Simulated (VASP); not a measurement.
# Timings for NaSb3O8: PBE and r²SCAN

The system is a periodic cell of composition NaSb3O8. A run at the r²SCAN level (24 atoms, 4×5×3 k mesh) took 36 min in VASP, with 1 MPI rank on an Intel Xeon Platinum 8488C (Sapphire Rapids).

Cell: 24 atoms, space group P2_1/c, edges of 5.684, 4.800 and 10.511 Å, angles of 90°, 97.4° and 90°, 11.85 Å³ per atom. Single points with forces, stress and field gradients, computed with VASP 6.6.1. Settings: plane waves to 520 eV with PAW (Na_pv, O, Sb); a 4×5×3 k mesh; no spin polarisation.
- PBE: 11 min with 1 MPI rank on an AMD EPYC 9R45 (Zen 5); gap 1.08 eV, pressure 8.5 GPa, largest force 0.474 eV/Å
- r²SCAN: 36 min with 1 MPI rank on an Intel Xeon Platinum 8488C (Sapphire Rapids); gap 1.60 eV, pressure 0.3 GPa, largest force 0.027 eV/Å

No ratio is drawn from the two times, since the runs differ in hardware and settings. The gap is 0.52 eV wider with r²SCAN than with PBE. The time of r²SCAN includes a first step with PBE, which took 9.8 min.

Each step of the r²SCAN run was launched with `mpirun -np 1 vasp_std > vasp.out`.

Times are wall-clock times, each measured once on a host shared with other jobs, which makes it rough. Gaps are read on the k mesh, which can miss the band edges. The results hold for the settings shown, and need not be converged.
